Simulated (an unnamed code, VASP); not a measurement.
# The cost of calculations on Na2GeI4

The system is a crystal of composition Na2GeI4. A relaxation of cell and atoms at the r²SCAN+rVV10 level (7 atoms, 4×4×6 k mesh) took 96 min in VASP, with 1 MPI rank on an AMD EPYC (Zen 5).

Starting cell: 7 atoms, space group P-42m, edges of 7.840, 7.840 and 4.399 Å, angles of 90°, 38.63 Å³ per atom. Relaxation of cell and atoms, computed with VASP 6.6.1. Settings: plane waves to 550 eV with PAW (Ge_d, I, Na_pv); a 4×4×6 k mesh; no spin polarisation. r²SCAN+rVV10 took 96 min with 1 MPI rank on an AMD EPYC (Zen 5). Result: relaxed volume 38.27 Å³/atom, gap 2.08 eV.

The time of r²SCAN+rVV10 includes a first relaxation with PBE, which took 23 min.

Starting cell: 7 atoms, space group P-42m, edges of 6.370, 6.370 and 6.452 Å, angles of 90°, 37.41 Å³ per atom. Relaxation of cell and atoms, computed with the unnamed code. Settings: plane waves to 420 eV with PAW; a 4×4×4 k mesh; no spin polarisation; PBEsol. Result: relaxed volume 38.63 Å³/atom, gap 1.93 eV.

Each step of the r²SCAN+rVV10 run was launched with `mpirun -np 1 vasp_std > vasp.out`.

Times are wall-clock times, each measured once on a shared host, where other jobs can slow it. The unnamed code was a development build of December 2026. Gaps are read on the k mesh, which can miss the band edges. The results hold for the settings shown, and need not be converged.
